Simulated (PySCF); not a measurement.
# The cost of calculations on C5H8GeO2

C5H8GeO2 (SMILES [GeH3][O]Cc1ccco1) has 16 atoms, and is taken here as neutral and with spin multiplicity 1. An NMR calculation at the PBE0/pcSseg-1 level (200 basis functions) needed 31 s in PySCF, on 1 thread of an Arm Neoverse V2. Every run below took under a minute.

Neighbour distances include: Ge–O 1.75 Å, C–O 1.34 to 1.41 Å, C–C 1.36 to 1.49 Å, Ge–H 1.49 to 1.50 Å. NMR calculations, run with PySCF 2.14.0 (with in-house routines). Settings: pcSseg-1 (200 functions); density fitting. Each run used 1 thread of an Arm Neoverse V2.
- B97-2: 29 s; mean C shielding 67.2 ppm, mean H shielding 26.28 ppm, HOMO–LUMO gap 6.33 eV
- PBE0 (also field gradients): 31 s; mean C shielding 65.6 ppm, mean H shielding 26.14 ppm, HOMO–LUMO gap 6.63 eV

No cost ratio is given, since the runs differ in settings.

Times are wall-clock times, each measured once on a shared host, where other jobs can slow it. The results hold for the settings shown, and need not be converged.
